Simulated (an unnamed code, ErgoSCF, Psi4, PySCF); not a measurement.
# The cost of calculations on MgHOCl

MgHOCl has 4 atoms, and is taken here as neutral and with spin multiplicity 1. A run at the CCSD(T)/def2-TZVPP level (119 basis functions) finished in 8.0 s in the unnamed code, on 2 threads of an AMD EPYC 7R43 (Zen 3).

Neighbour distances: Mg–Cl 2.18 Å, Mg–O 1.75 Å, O–H 0.95 Å. Single points, run with the unnamed code. Hardware for each run: 2 threads of an AMD EPYC 7R43 (Zen 3).

| Method | Basis | Energy (hartree) | Correlation energy (hartree) | HOMO–LUMO gap (eV) | Wall time | Notes |
| --- | --- | --- | --- | --- | --- | --- |
| BLYP-D4 | def2-TZVPP (119 functions) | −736.27024 | – | – | 1.7 s |  |
| PBE-D4 | def2-TZVPP (119 functions) | −735.87949 | – | – | 1.1 s |  |
| B97M-V | def2-TZVPP (119 functions) | −736.08383 | – | – | 6.5 s |  |
| r²SCAN-D4 | def2-TZVPP (119 functions) | −736.18157 | – | – | 2.8 s |  |
| B3LYP-D4 | def2-TZVPP (119 functions) | −736.31442 | – | – | 2.2 s |  |
| PBE0-D4 | def2-TZVPP (119 functions) | −735.93502 | – | 6.94 | 1.9 s |  |
| ωB97M-V | def2-TZVPP (119 functions) | −736.21884 | – | – | 6.5 s |  |
| B2PLYP | def2-TZVPP (119 functions) | −736.03426 | – | – | 3.2 s | 7 frozen orbitals |
| MP2 | def2-QZVPP (220 functions) | −735.46742 | −0.71242 | – | 7.5 s | 7 frozen orbitals |
| RPA@PBE | def2-TZVPP (119 functions) | −735.67002 | −0.96893 | – | 3.3 s | 7 frozen orbitals |
| CCSD(T) | def2-TZVPP (119 functions) | −735.39949 | −0.67097 | – | 8.0 s | 7 frozen orbitals |

With matching settings and hardware, B2PLYP/def2-TZVPP took about 3.1 times as long as PBE-D4/def2-TZVPP, RPA@PBE/def2-TZVPP about 3.2 times and CCSD(T)/def2-TZVPP about 7.6 times. No ratio to PBE-D4/def2-TZVPP is drawn for MP2/def2-QZVPP, since the runs differ in settings.

Neighbour distances: Mg–Cl 2.18 Å, Mg–O 1.75 Å, O–H 0.95 Å. Single points, computed with PySCF 2.14.0. Settings: def2-TZVPP (119 functions); density fitting. Each one ran with 1 thread of an AMD EPYC 7R43 (Zen 3).

| Method | Energy (hartree) | Correlation energy (hartree) | HOMO–LUMO gap (eV) | Dipole (D) | Notes |
| --- | --- | --- | --- | --- | --- |
| PBE-D4 | −735.87955 | – | 4.56 | 1.96 |  |
| r²SCAN-D4 | −736.18164 | – | 5.42 | 2.09 |  |
| B3LYP-D4 | −736.31446 | – | 6.36 | 2.02 |  |
| PBE-QIDH | −735.80982 | – | – | – | 7 frozen orbitals |
| MP2 | −735.35860 | −0.63017 | – | – | 7 frozen orbitals |
| CCSD(T) | −735.40016 | −0.67173 | – | – | 7 frozen orbitals |

MP2 gives 94 % of the correlation energy of CCSD(T).

Neighbour distances: Mg–Cl 2.18 Å, Mg–O 1.75 Å, O–H 0.95 Å. Single points, run with Psi4 1.11. Settings: density fitting. Each one ran with 2 threads of an Intel Xeon 6975P-C (Granite Rapids).

| Method | Basis | Energy (hartree) | Correlation energy (hartree) | HOMO–LUMO gap (eV) | Dipole (D) | Notes |
| --- | --- | --- | --- | --- | --- | --- |
| PBE-D4 | def2-TZVPP (119 functions) | −735.87961 | – | 4.55 | 1.97 |  |
| r²SCAN-D4 | def2-TZVPP (119 functions) | −736.18155 | – | 5.41 | 2.09 |  |
| B3LYP-D4 | def2-TZVPP (119 functions) | −736.31445 | – | 6.36 | 2.02 |  |
| MP2 | def2-QZVPP (220 functions) | −735.46709 | −0.71228 | – | – | 7 frozen orbitals; density fitting for correlation |
| CCSD(T) | def2-TZVPP (119 functions) | −735.40014 | −0.67181 | – | – | 7 frozen orbitals; density fitting for correlation |

No ratio to PBE-D4/def2-TZVPP is drawn for the higher levels, since the runs differ in settings.

Another geometry was used too. Neighbour distances: Mg–Cl 2.11 Å, Mg–O 1.70 Å, O–H 0.95 Å. Single points, run with ErgoSCF 3.8. Settings: def2-SVP (55 functions). Each one ran with 1 thread of an Arm Neoverse V2.

| Method | Energy (hartree) | Dipole (D) |
| --- | --- | --- |
| BP86 | −735.99060 | 1.98 |
| HF | −734.39339 | 2.22 |
| PBE0 | −735.59802 | 2.06 |

The CCSD(T)/def2-TZVPP (unnamed code) run was launched with `dft run in.yaml --threads 2 --pin off --events-out ev --progress --plain --max-ram 4352MiB`.

Times are wall-clock times, each measured once on a host shared with other jobs, which makes it rough. The unnamed code was a development build of December 2026, and later builds may differ in speed. Unless noted, its times include a search for a lower state from other starts. Results belong to these settings; their convergence is not shown here.
